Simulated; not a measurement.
# C3H8BNO: results and run times by method

C3H8BNO (SMILES BC1CC(N)O1) has 14 atoms, and is taken here as neutral and with spin multiplicity 1. A run at the r²SCAN-D4/def2-SVP level (124 basis functions) took 1.1 s, on 2 threads of an Intel Xeon 6975P-C (Granite Rapids).

Neighbour distances include: C–O 1.41 to 1.45 Å, C–N 1.45 Å, C–C 1.54 to 1.55 Å, B–C 1.57 Å. Single points, run with an electronic-structure code. Hardware for each run: 2 threads of an Intel Xeon 6975P-C (Granite Rapids).

| Method | Basis | Energy (hartree) | HOMO–LUMO gap (eV) | Wall time | Notes |
| --- | --- | --- | --- | --- | --- |
| r²SCAN-D4 | def2-SVP (124 functions) | −273.51599 | 3.42 | 1.1 s | no search from other starts |
| HF | STO-3G (38 functions) | −268.78643 | – | 0.18 s |  |

No ratio is drawn from the two times, since the runs differ in settings.

The r²SCAN-D4/def2-SVP run was launched with `dft run input.yaml --threads 2 --pin off --max-ram 5220MiB --events-out events.jsonl --progress --plain --runs-dir runs`.

Each time is the wall time of a single run on a host shared with other jobs, which makes it rough. The times of the program are those of a development build of December 2026. Unless noted, its times include a search for a lower state from other starts. Results belong to these settings; their convergence is not shown here.
